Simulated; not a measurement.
# Timings for B64P63: PBE, HSE06 and more

The system is a supercell of composition B64P63. A run at the HSE06 level (127 atoms, 1×1×1 shifted k mesh) took 82 s, on one NVIDIA H100 GPU and 4 threads of an AMD EPYC 7R13 (Zen 3), building on an earlier run. Every run below took under five minutes.

Cell: 127 atoms, edges of 12.864 Å, angles of 60°, 11.85 Å³ per atom. Single points with forces, computed with an electronic-structure code. Settings: spin-polarised; total moment held. Each one ran with one NVIDIA H100 GPU and 4 threads of an AMD EPYC 7R13 (Zen 3).
- PBE (plane waves to 420 eV with PAW (an earlier set); 2×2×2 shifted mesh; started from an earlier run; also populations, field gradients and analysis of states): 37 s; gap 0.13 eV, largest force 0.311 eV/Å, net moment 1.00 μB
- r²SCAN (plane waves to 500 eV with PAW (an earlier set); 2×2×2 shifted mesh): 57 s; gap 0.17 eV, largest force 0.296 eV/Å, net moment 1.00 μB
- HSE06 (plane waves to 420 eV with PAW (an earlier set); 1×1×1 shifted mesh; started from an earlier run; also populations, field gradients and analysis of states): 82 s; largest force 0.084 eV/Å

No ratio to PBE is drawn for r²SCAN or HSE06, since the runs differ in settings. At one k point in this cell, the results of HSE06 may be off.

Each time is the wall time of a single run on a host shared with other jobs, which makes it rough. Other jobs may have used the GPU too. The times of the program are those of a development build of December 2026. With spin, its times can include a search for a lower state. Gaps lie between the cell's highest filled and lowest empty level on the k mesh. The results hold for the settings shown, and need not be converged.
